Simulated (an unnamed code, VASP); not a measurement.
# YPO4: results and run times by method

The system is a crystal of composition YPO4. A relaxation of cell and atoms at the r²SCAN+rVV10 level (6 atoms, 8×8×6 k mesh) finished in 94 s in the unnamed code, on 2 threads of an Arm Neoverse V2.

Starting cell: 6 atoms, space group C2/m, edges of 4.870, 4.870 and 6.444 Å, angles of 134.5°, 134.5° and 34°, 9.69 Å³ per atom. Relaxation of cell and atoms, run with the unnamed code. Settings: plane waves to 500 eV with PAW; an 8×8×6 k mesh; no spin polarisation. r²SCAN+rVV10 took 94 s on 2 threads of an Arm Neoverse V2. Result: relaxed volume 9.66 Å³/atom, gap 1.86 eV.

Another cell: 6 atoms, space group C2/m, edges of 4.651, 4.651 and 3.616 Å, angles of 98.7°, 98.7° and 81.3°, 12.63 Å³ per atom. Single point with forces and stress, computed with VASP 6.6.1. Settings: plane waves to 600 eV with PAW (O, P, Y_sv); a 3×3×4 k mesh; no spin polarisation. PBE result: gap 1.76 eV, pressure −0.3 GPa, largest force 0.028 eV/Å.

A busy host probably lengthened the run of PBE.

The r²SCAN+rVV10 run was launched with `dft run input.yaml --threads 2 --pin off --max-ram 2211MiB --backend cpu --events-out ev --progress --plain --runs-dir out`.

Each time is the wall time of a single run on a host shared with other jobs, which makes it rough. The unnamed code was a development build of December 2026, and later builds may differ in speed. Gaps are read on the k mesh, which can miss the band edges. Results belong to these settings; their convergence is not shown here.
